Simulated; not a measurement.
Timings for Mg14S14: PBE and PBE0

Mg14S14 has 28 atoms, and is taken here as neutral and with spin multiplicity 3, which need not be its ground state. A run at the PBE0-D4/def2-SVP level (504 basis functions) took 33 s, on one NVIDIA H100 GPU and 2 threads of an AMD EPYC 7R13 (Zen 3). Every run below took under a minute.

Neighbour distances: Mg–S 2.30 to 3.06 Å, Mg–Mg 2.97 to 3.49 Å. Single points, run with an electronic-structure code. Settings: def2-SVP (504 functions); unrestricted; no search from other starts; density fitting. Each run used one NVIDIA H100 GPU and 2 threads of an AMD EPYC 7R13 (Zen 3).

Method   Energy (hartree)  Wall time  Notes
PBE-D4   −8370.77728       20 s       started from an earlier run
PBE0-D4  −8371.50215       33 s

No cost ratio is given, since the runs differ in settings. A busy host probably lengthened the runs of PBE-D4 and PBE0-D4.

The PBE0-D4 run was launched with:
    dft run in.yaml --threads 2 --pin off --events-out ev --progress --plain --max-ram 32768MiB --backend cuda --devices 0, --max-vram 18GiB

Each time is the wall time of a single run on a host shared with other jobs, which makes it rough. Other jobs may have used the GPU too. The times of the program are those of a development build of December 2026. Results belong to these settings; their convergence is not shown here.
